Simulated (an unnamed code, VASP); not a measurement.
# GeS2: results and run times by method

The system is a crystal of composition GeS2. A run at the G₀W₀@PBE level (3 atoms, 6×6×4 k mesh) needed 90 s in the unnamed code, on one NVIDIA H100 GPU and 2 threads of an AMD EPYC 7R13 (Zen 3).

Cell: 3 atoms, space group P-3m1, edges of 3.411, 3.411 and 5.900 Å, angles of 90°, 90° and 120°, 19.81 Å³ per atom. Single points, run with the unnamed code. Settings: a 6×6×4 k mesh; no spin polarisation.

| Method | Basis | Gap (eV) | Pressure (GPa) | Largest force (eV/Å) | Wall time | Hardware | Notes |
| --- | --- | --- | --- | --- | --- | --- | --- |
| PBE | PAW, 420 eV | 0.75 | 3.4 | 0.218 | 0.81 s | 4 threads, Arm Neoverse N1 | also forces and stress |
| r²SCAN | PAW, 500 eV | 1.02 | 0.9 | 0.065 | 1.4 s | 4 threads, Arm Neoverse V2 | also forces and stress |
| HF | PAW, 420 eV | 7.33 | 0.5 | 1.051 | 98 s | 2 threads, Arm Neoverse V1 | also forces, stress, bands on a path and fields on a grid |
| HSE06 | PAW, 420 eV | 1.51 | −0.3 | 0.306 | 83 s | 2 threads, Arm Neoverse V1 | also forces, stress and bands on a path |
| PBE0 | PAW, 420 eV | 2.19 | −0.5 | 0.330 | 82 s | 2 threads, Arm Neoverse V1 | also forces, stress and bands on a path |
| G₀W₀@HSE06 | PAW, 420 eV | 1.87 | – | – | 93 s | 1 × NVIDIA H100 + 2 threads, AMD EPYC 7R13 (Zen 3) | 325 empty bands; screening to 180 eV; contour deformation |
| G₀W₀@PBE | PAW, 420 eV | 1.47 | – | – | 90 s | 1 × NVIDIA H100 + 2 threads, AMD EPYC 7R13 (Zen 3) | 632 empty bands; screening to 260 eV; contour deformation |
| G₀W₀@PBE0 | PAW, 420 eV | 2.03 | – | – | 89 s | 1 × NVIDIA H100 + 2 threads, AMD EPYC 7R13 (Zen 3) | 325 empty bands; screening to 180 eV; contour deformation |

No ratio to PBE is drawn for the higher levels, since the runs differ in hardware and settings. The gap is 0.76 eV wider with HSE06 than with PBE. The 1.87 eV of G₀W₀@HSE06 is a quasiparticle gap; its starting point has 1.51 eV.

The cell is the same as above. Single points with forces and stress, run with VASP 6.6.1. Settings: no spin polarisation.

| Method | Basis | k mesh | Gap (eV) | Pressure (GPa) | Largest force (eV/Å) | Hardware | Notes |
| --- | --- | --- | --- | --- | --- | --- | --- |
| PBE | PAW (Ge_d, S), 500 eV | 12×12×4 | 0.75 | 3.1 | 0.225 | 1 MPI rank, AMD EPYC 7R13 (Zen 3) |  |
| r²SCAN+rVV10 | PAW (Ge_d, S), 550 eV | 12×12×4 | 1.00 | −0.1 | 0.006 | 1 MPI rank, AMD EPYC 7R13 (Zen 3) |  |
| HF | PAW (Ge_d, S), 410 eV | 6×6×4 | 7.36 | −0.3 | 1.096 | 1 MPI rank, Intel Xeon Platinum 8488C (Sapphire Rapids) | also fields on a grid |
| HSE06 | PAW (Ge_d, S), 410 eV | 6×6×2 | 1.52 | −0.7 | 0.321 | 1 MPI rank, Intel Xeon Platinum 8375C (Ice Lake) | symmetry off; also fields on a grid |

Starting cell: 3 atoms, space group P-3m1, edges of 3.414, 3.414 and 5.756 Å, angles of 90°, 90° and 120°, 19.37 Å³ per atom. Relaxation of cell and atoms, computed with the unnamed code. Settings: plane waves to 500 eV with PAW; a 12×12×4 k mesh; no spin polarisation. r²SCAN+rVV10 took 42 s on 2 threads of an Arm Neoverse V1. Result: relaxed volume 19.81 Å³/atom, gap 1.00 eV.

The r²SCAN+rVV10 (unnamed code) run was launched with `dft run input.yaml --threads 2 --pin off --max-ram 2211MiB --backend cpu --events-out ev --progress --plain --runs-dir out`.

Each time is the wall time of a single run on a shared host, where other jobs can slow it. Other jobs may have used the GPU too. The unnamed code was a development build of December 2026, and later builds may differ in speed. Gaps are read on the k mesh, which can miss the band edges. The results hold for the settings shown, and need not be converged.
